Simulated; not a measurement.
# How long does PBE0 take for Pd3H2?

Pd3H2 has 5 atoms, and is taken here with a charge of −1 and with spin multiplicity 2. A run at the PBE0-D4/def2-TZVPD level (138 basis functions) finished in 13 s, on 4 threads of an Arm Neoverse V1, building on an earlier run. Every run below took under five minutes.

Neighbour distances: Pd–Pd 2.51 to 2.63 Å, Pd–H 1.57 Å. Single points, computed with an electronic-structure code. Settings: def2-TZVPD (138 functions); unrestricted; no search from other starts; core potential; started from an earlier run. Hardware for each run: 4 threads of an Arm Neoverse V1.

| Method | Energy (hartree) | Wall time | Notes |
| --- | --- | --- | --- |
| LDA | −384.32298 | 1.8 s |  |
| PBE-D4 | −385.05022 | 4.2 s | also forces |
| r²SCAN-D4 | −385.10365 | 9.0 s |  |
| PBE0-D4 | −384.91705 | 13 s |  |
| ωB97M-V | −384.68206 | 63 s |  |

No ratio to PBE-D4 is drawn for r²SCAN-D4, PBE0-D4 or ωB97M-V, since the runs differ in settings. ⟨S²⟩ of the unrestricted determinant reaches 1.03, against 0.75 for a pure spin state.

The PBE0-D4 run was launched with `dft run in.yaml --threads 4 --pin off --events-out ev --progress --plain --max-ram 3916MiB`.

Each time is the wall time of a single run on a shared host, where other jobs can slow it. The program was a development build of December 2026, and later builds may differ in speed. The results hold for the settings shown, and need not be converged.
